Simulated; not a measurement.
C5H3NO2 at 3 levels of theory: results, times and hardware

C5H3NO2 (SMILES N#CC1C=COC1=O) has 11 atoms, and is taken here as neutral and with spin multiplicity 1. A run at the CCSD(T)/def2-SVP level (127 basis functions) took 26 s, on 2 threads of an Intel Xeon at 2.7 GHz. Every run below took under a minute.

Neighbour distances: C–O 1.19 to 1.38 Å, C–N 1.16 Å, C–C 1.34 to 1.55 Å, C–H 1.09 to 1.11 Å. Single points, run with an electronic-structure code. Each one ran with 2 threads of an Intel Xeon at 2.7 GHz.

Method   Basis                       Energy (hartree)  Correlation energy (hartree)  Wall time  Notes
MP2      def2-TZVPP (290 functions)  −396.79289        −1.41069                      11 s       8 frozen orbitals
CCSD(T)  def2-SVP (127 functions)    −396.14497        −1.22471                      26 s       8 frozen orbitals

No ratio is drawn from the two times, since the runs differ in settings.

Another geometry was used too. Neighbour distances: C–O 1.19 to 1.37 Å, C–N 1.14 Å, C–C 1.33 to 1.54 Å, C–H 1.07 to 1.10 Å. Single point, computed with an electronic-structure code. Settings: def2-SVP (127 functions); no search from other starts. r²SCAN-D4 took 2.6 s on 2 threads of an Intel Xeon at 2.7 GHz. Result: energy −396.97984 hartree.

The CCSD(T)/def2-SVP run was launched with:
    dft run input.yaml --threads 2 --pin off --max-ram 4350MiB --events-out events.jsonl --progress --plain --runs-dir runs

Times are wall-clock times, each measured once on a host shared with other jobs, which makes it rough. The program was a development build of December 2026, and later builds may differ in speed. Unless noted, its times include a search for a lower state from other starts. Results belong to these settings; their convergence is not shown here.
